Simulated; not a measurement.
C4H8Cl3GaO: results and run times by method

C4H8Cl3GaO has 17 atoms, and is taken here with a charge of +1 and with spin multiplicity 2. A run at the PBE0-D4/def2-TZVP level (362 basis functions) took 3.1 min, on 4 threads of an Intel Xeon Platinum 8259CL (Cascade Lake). Every run below took under five minutes.

Neighbour distances include: Ga–Cl 2.17 to 2.18 Å, Ga–O 2.06 Å, C–O 1.46 Å, C–C 1.53 to 1.55 Å. Single points, computed with an electronic-structure code. Settings: def2-TZVP (362 functions); unrestricted; no search from other starts. Each run used 4 threads of an Intel Xeon Platinum 8259CL (Cascade Lake).

Method      Energy (hartree)  Wall time  Notes
PBE-D4      −3536.74498       18 s       started from an earlier run
PBE0-D4     −3536.89640       3.1 min
r²SCANh-D4  −3537.61338       3.6 min    started from an earlier run

No ratio to PBE-D4 is drawn for PBE0-D4 or r²SCANh-D4, because of different settings or a start from an earlier run.

The PBE0-D4 run was launched with:
    dft run in.yaml --threads 4 --pin off --events-out ev --progress --plain --max-ram 6963MiB

Times are wall-clock times, each measured once on a host shared with other jobs, which makes it rough. The program was a development build of December 2026, and later builds may differ in speed. The results hold for the settings shown, and need not be converged.
